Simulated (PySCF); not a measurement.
What BP86 and ωB97X cost for C2H3F3S2

C2H3F3S2 (SMILES CSSC(F)(F)F) has 10 atoms, and is taken here as neutral and with spin multiplicity 1. A run at the ωB97X-D3(BJ)/ma-def2-TZVP level (275 basis functions) took 19 s in PySCF, on 1 thread of an Arm Neoverse V1. Every run below took under a minute.

Neighbour distances: S–S 2.06 Å, C–S 1.81 to 1.83 Å, C–F 1.32 to 1.33 Å, C–H 1.10 Å. Single points, run with PySCF 2.14.0 (with in-house routines). Settings: density fitting. Each run used 1 thread of an Arm Neoverse V1.

Method        Basis                         Energy (hartree)  HOMO–LUMO gap (eV)  Dipole (D)  Wall time
BP86-D3(BJ)   cc-pVDZ (121 functions)       −1174.04673       4.19                1.83        9.7 s
HF            ma-def2-TZVP (275 functions)  −1171.05044       11.63               2.42        6.8 s
ωB97X-D3(BJ)  ma-def2-TZVP (275 functions)  −1174.21172       10.71               2.22        19 s

On like hardware and at like settings, ωB97X-D3(BJ)/ma-def2-TZVP took about 2.8 times as long as HF/ma-def2-TZVP.

Each time is the wall time of a single run on a shared host, where other jobs can slow it. The results hold for the settings shown, and need not be converged.
